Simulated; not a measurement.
# How long does r²SCAN take for AlSi2SbH?

AlSi2SbH (SMILES [Si]=[Sb]1=[Si+][AlH]1) has 5 atoms, and is taken here with a charge of +1 and with spin multiplicity 1. A run at the r²SCAN-D4/def2-SVP level (85 basis functions) needed 1.9 s, on 1 thread of an Intel Xeon 6975P-C (Granite Rapids). Every run below took under ten seconds.

Neighbour distances: Si–Sb 2.50 to 2.70 Å, Al–Sb 2.73 Å, Al–Si 2.42 Å, Al–H 1.60 Å. Single points, computed with an electronic-structure code. Each one ran with 1 thread of an Intel Xeon 6975P-C (Granite Rapids).
- r²SCAN-D4 (def2-SVP, 85 functions; no search from other starts; core potential): 1.9 s; energy −1061.66872 hartree, HOMO–LUMO gap 0.78 eV
- HF (STO-3G, 55 functions): 0.84 s; energy −7061.94148 hartree

No ratio is drawn from the two times, since the runs differ in settings.

The r²SCAN-D4/def2-SVP run was launched with `dft run input.yaml --threads 1 --pin off --max-ram 2610MiB --events-out events.jsonl --progress --plain --runs-dir runs`.

Each time is the wall time of a single run on a shared host, where other jobs can slow it. The times of the program are those of a development build of December 2026. Unless noted, its times include a search for a lower state from other starts. Results belong to these settings; their convergence is not shown here.
